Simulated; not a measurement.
# What PBEsol and HSE06 cost for Na15LiS8

The system is a periodic cell of composition Na15LiS8. A run at the HSE06 level (96 atoms, 1×1×1 k mesh) needed 32 s, on one NVIDIA GB200 GPU and 8 threads of an Arm Neoverse V2.

Cell: 96 atoms, space group P1, edges of 12.922 Å, angles of 90°, 22.48 Å³ per atom. Single point with forces, populations and analysis of states, run with an electronic-structure code. Settings: plane waves to 420 eV with PAW; a 1×1×1 k mesh; no spin polarisation. HSE06 took 32 s on one NVIDIA GB200 GPU and 8 threads of an Arm Neoverse V2. Result: gap 3.58 eV, largest force 0.044 eV/Å.

Starting cell: 96 atoms, space group P1, edges of 12.899 Å, angles of 90°, 22.36 Å³ per atom. Relaxation of the atoms and part of the cell, computed with an electronic-structure code. Further output: populations. Settings: plane waves to 420 eV with PAW; a 1×1×1 shifted k mesh; no spin polarisation; symmetry off. PBEsol took 9.1 s on one NVIDIA GB200 GPU and 8 threads of an Arm Neoverse V2. Result: relaxed volume 22.48 Å³/atom, gap 2.97 eV.

The HSE06 run was launched with `dft run in.yaml --threads 8 --pin off --max-ram 118750MiB --runs-dir r --events-out ev --progress --plain --backend cuda --devices 0, --max-vram 170GiB`.

Each time is the wall time of a single run on a host shared with other jobs, which makes it rough. Other jobs may have used the GPU too. The times of the program are those of a development build of December 2026. Gaps are read on the k mesh, which can miss the band edges. Results belong to these settings; their convergence is not shown here.
